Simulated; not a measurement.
# How long does CCSD(T) take for InGaNHF2?

InGaNHF2 (SMILES [F][Ga]1[NH][In]1[F]) has 6 atoms, and is taken here as neutral and with spin multiplicity 1. A run at the CCSD(T)/def2-SVP level (105 basis functions) took 8.4 s, on 2 threads of an Intel Xeon 6975P-C (Granite Rapids).

Neighbour distances include: In–Ga 2.56 Å, In–F 1.96 Å, In–N 2.20 Å, Ga–F 1.75 Å. Single points, computed with an electronic-structure code. Settings: core potential. Each run used 2 threads of an Intel Xeon 6975P-C (Granite Rapids).

| Method | Basis | Energy (hartree) | Correlation energy (hartree) | HOMO–LUMO gap (eV) | Dipole (D) | Wall time | Notes |
| --- | --- | --- | --- | --- | --- | --- | --- |
| PBE0 | def2-TZVPD (236 functions) | −2369.71323 | – | 4.79 | 1.43 | 6.3 s | also forces |
| MP2 | def2-TZVPP (205 functions) | −2367.75788 | −1.22159 | – | – | 3.6 s | 16 frozen orbitals |
| CCSD(T) | def2-SVP (105 functions) | −2366.81816 | −0.86612 | – | – | 8.4 s | 16 frozen orbitals |

No ratio to PBE0/def2-TZVPD is drawn for MP2/def2-TZVPP or CCSD(T)/def2-SVP, since the runs differ in settings.

The CCSD(T)/def2-SVP run was launched with `dft run input.yaml --threads 2 --pin off --max-ram 4350MiB --events-out events.jsonl --progress --plain --runs-dir runs`.

Each time is the wall time of a single run on a shared host, where other jobs can slow it. The program was a development build of December 2026, and later builds may differ in speed. Unless noted, its times include a search for a lower state from other starts. Results belong to these settings; their convergence is not shown here.
